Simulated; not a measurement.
# Hf2 at 9 levels of theory: results, times and hardware

Hf2 has 2 atoms, and is taken here with a charge of +1 and with spin multiplicity 4, which need not be its ground state. A run at the B2PLYP/def2-QZVPP level (162 basis functions) took 25 s, on one NVIDIA H100 GPU and 2 threads of an AMD EPYC 7R13 (Zen 3). Every run below took under five minutes.

Neighbour distances: Hf–Hf 2.71 Å. Single points, computed with an electronic-structure code. Settings: def2-QZVPP (162 functions); unrestricted; core potential.

| Method | Energy (hartree) | Wall time | Hardware | Notes |
| --- | --- | --- | --- | --- |
| BLYP | −95.55176 | 18 s | 1 × NVIDIA H100 + 2 threads, AMD EPYC 7R13 (Zen 3) |  |
| PBE | −95.62361 | 11 s | 1 × NVIDIA H100 + 2 threads, AMD EPYC 7R13 (Zen 3) |  |
| B97M-V | −95.57648 | 27 s | 1 × NVIDIA H100 + 2 threads, AMD EPYC 7R13 (Zen 3) |  |
| r²SCAN | −95.61044 | 57 s | 1 × NVIDIA H100 + 2 threads, AMD EPYC 7R13 (Zen 3) |  |
| HF | −94.56899 | 2.3 min | 1 thread, AMD EPYC 7R13 (Zen 3) |  |
| B3LYP | −95.60639 | 22 s | 1 × NVIDIA H100 + 2 threads, AMD EPYC 7R13 (Zen 3) |  |
| PBE0 | −95.54437 | 17 s | 1 × NVIDIA H100 + 2 threads, AMD EPYC 7R13 (Zen 3) |  |
| ωB97M-V | −95.40348 | 30 s | 1 × NVIDIA H100 + 2 threads, AMD EPYC 7R13 (Zen 3) |  |
| B2PLYP | −95.22360 | 25 s | 1 × NVIDIA H100 + 2 threads, AMD EPYC 7R13 (Zen 3) | 8 frozen orbitals |

No ratio to PBE is drawn for the higher levels, because of searches for a lower state. ⟨S²⟩ of the unrestricted determinant reaches 5.02, against 3.75 for a pure spin state.

The B2PLYP run was launched with `dft run in.yaml --threads 2 --pin off --events-out ev --progress --plain --max-ram 24576MiB --backend cuda --devices 0, --max-vram 18GiB`.

Each time is the wall time of a single run on a shared host, where other jobs can slow it. Other jobs may have used the GPU too. The program was a development build of December 2026, and later builds may differ in speed. Unless noted, its times include a search for a lower state from other starts. The results hold for the settings shown, and need not be converged.
